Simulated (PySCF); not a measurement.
# The cost of calculations on C6H9N2

C6H9N2 (SMILES CCCc1c[n-]cn1) has 17 atoms, and is taken here with a charge of −1 and with spin multiplicity 1. An NMR calculation at the PBE0/pcSseg-1 level (181 basis functions) finished in 26 s in PySCF, on 1 thread of an AMD EPYC 9R14 (Zen 4). Every run below took under a minute.

Neighbour distances: C–N 1.34 to 1.36 Å, C–C 1.40 to 1.53 Å, C–H 1.10 to 1.11 Å. NMR calculations, computed with PySCF 2.14.0 (with in-house routines). Settings: pcSseg-1 (181 functions); density fitting. Hardware for each run: 1 thread of an AMD EPYC 9R14 (Zen 4).
- KT3: 29 s; mean C shielding 105.2 ppm, mean H shielding 28.52 ppm, HOMO–LUMO gap 3.73 eV
- PBE0 (also field gradients and fields on a grid): 26 s; mean C shielding 102.4 ppm, mean H shielding 28.48 ppm, HOMO–LUMO gap 5.67 eV

No ratio is drawn from the two times, since the runs differ in settings.

Each time is the wall time of a single run on a host shared with other jobs, which makes it rough. The results hold for the settings shown, and need not be converged.
